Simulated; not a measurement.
# LiPb: results and run times by method

The system is a crystal of composition LiPb. A run at the r²SCAN level (4 atoms, 12×12×8 k mesh) took 1.8 min, on 1 thread of an Intel Xeon 6975P-C (Granite Rapids).

Cell: 4 atoms, space group Pmmn, edges of 3.727, 4.323 and 5.986 Å, angles of 90°, 24.11 Å³ per atom. Single points with forces and stress, run with an electronic-structure code. Settings: no spin polarisation. Each one ran with 1 thread of an Intel Xeon 6975P-C (Granite Rapids).
- PBE (plane waves to 420 eV with PAW; 6×4×4 mesh): 2.7 s; no gap, pressure 0.0 GPa, largest force 0.036 eV/Å
- r²SCAN (plane waves to 500 eV with PAW; 12×12×8 mesh; also bands on a path, DOS, Bader charges, populations and fields on a grid): 1.8 min; no gap, pressure −0.8 GPa, largest force 0.175 eV/Å

No cost ratio is given, since the runs differ in settings.

The r²SCAN run was launched with `dft run input.yaml --threads 1 --pin off --max-ram 3072MiB --backend cpu --events-out ev --progress --plain --runs-dir out`.

Each time is the wall time of a single run on a shared host, where other jobs can slow it. The times of the program are those of a development build of December 2026. The results hold for the settings shown, and need not be converged.
